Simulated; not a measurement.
# Timings for C2H8BNS: PBE, CCSD(T) and more

C2H8BNS has 13 atoms, and is taken here as neutral and with spin multiplicity 1. A run at the CCSD(T)/def2-TZVPP level (278 basis functions) finished in 4.1 min, on 4 threads of an Arm Neoverse V2.

Neighbour distances include: B–S 1.94 Å, C–N 1.31 Å, C–C 1.48 Å, B–C 1.58 Å. Single points, computed with an electronic-structure code. Hardware for each run: 4 threads of an Arm Neoverse V2.

| Method | Basis | Energy (hartree) | Correlation energy (hartree) | HOMO–LUMO gap (eV) | Dipole (D) | Wall time | Notes |
| --- | --- | --- | --- | --- | --- | --- | --- |
| PBE-D4 | def2-TZVPP (278 functions) | −558.51954 | – | 2.78 | 5.99 | 3.0 s | also forces |
| r²SCAN-D4 | def2-TZVPP (278 functions) | −558.78072 | – | 3.20 | 6.17 | 6.0 s | also forces |
| B3LYP-D4 | def2-TZVPP (278 functions) | −558.94933 | – | 4.40 | 6.24 | 6.0 s | also forces |
| PBE0-D4 | def2-TZVPP (278 functions) | −558.57358 | – | 4.85 | – | 3.6 s |  |
| ωB97X-V | def2-TZVPP (278 functions) | −558.79485 | – | 9.30 | – | 9.5 s |  |
| B2PLYP | def2-TZVPP (278 functions) | −558.62403 | – | – | – | 7.5 s | 9 frozen orbitals |
| MP2 | def2-QZVPP (538 functions) | −558.05638 | −0.90522 | – | – | 33 s | 9 frozen orbitals |
| CCSD(T) | def2-TZVPP (278 functions) | −558.07325 | −0.94098 | – | – | 4.1 min | 9 frozen orbitals |

With matching settings and hardware, r²SCAN-D4/def2-TZVPP took about 2.0 times as long as PBE-D4/def2-TZVPP, and B3LYP-D4/def2-TZVPP about 2.0 times. No ratio to PBE-D4/def2-TZVPP is drawn for the other higher levels, since the runs differ in settings.

The CCSD(T)/def2-TZVPP run was launched with `dft run in.yaml --threads 4 --pin off --events-out ev --progress --plain --max-ram 10444MiB`.

Times are wall-clock times, each measured once on a host shared with other jobs, which makes it rough. The times of the program are those of a development build of December 2026. Unless noted, its times include a search for a lower state from other starts. Results belong to these settings; their convergence is not shown here.
